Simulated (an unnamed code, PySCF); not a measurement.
# How long does CCSD(T) take for C6H6NP?

C6H6NP (SMILES C=Cc1ncccp1) has 14 atoms, and is taken here as neutral and with spin multiplicity 1. A run at the CCSD(T)/def2-SVP level (146 basis functions) took 31 s in the unnamed code, on 4 threads of an Arm Neoverse V1.

Neighbour distances: C–P 1.74 to 1.77 Å, C–N 1.32 to 1.33 Å, C–C 1.34 to 1.47 Å, C–H 1.09 to 1.10 Å. NMR calculations, computed with PySCF 2.14.0 (with in-house routines). Settings: pcSseg-1 (173 functions); density fitting. Each run used 1 thread of an Arm Neoverse V1.

| Method | Mean C shielding (ppm) | Mean H shielding (ppm) | HOMO–LUMO gap (eV) | Notes |
| --- | --- | --- | --- | --- |
| KT2 | 41.0 | 23.91 | 3.20 |  |
| PBE0 | 29.4 | 23.46 | 4.90 | continuum solvent, chloroform |

Another geometry was used too. Neighbour distances: C–P 1.74 to 1.78 Å, C–N 1.33 to 1.34 Å, C–C 1.34 to 1.47 Å, C–H 1.09 to 1.10 Å. Single points, run with the unnamed code. Each run used 4 threads of an Arm Neoverse V1.

| Method | Basis | Energy (hartree) | Correlation energy (hartree) | Wall time | Notes |
| --- | --- | --- | --- | --- | --- |
| MP2 | def2-TZVPP (343 functions) | −627.24267 | −1.28949 | 14 s | 12 frozen orbitals |
| CCSD(T) | def2-SVP (146 functions) | −626.67828 | −1.15778 | 31 s | 12 frozen orbitals |

No cost ratio is given, since the runs differ in settings.

Another geometry was used too. Neighbour distances: C–P 1.74 to 1.77 Å, C–N 1.31 to 1.32 Å, C–C 1.33 to 1.46 Å, C–H 1.08 Å. Single point, run with the unnamed code. Settings: def2-SVP (146 functions); no search from other starts. r²SCAN-D4 took 2.0 s on 4 threads of an Arm Neoverse V1. Result: energy −627.80483 hartree.

The CCSD(T)/def2-SVP run was launched with `dft run input.yaml --threads 4 --pin off --max-ram 7830MiB --events-out events.jsonl --progress --plain --runs-dir runs`.

Each time is the wall time of a single run on a shared host, where other jobs can slow it. The unnamed code was a development build of December 2026, and later builds may differ in speed. Unless noted, its times include a search for a lower state from other starts. Results belong to these settings; their convergence is not shown here.
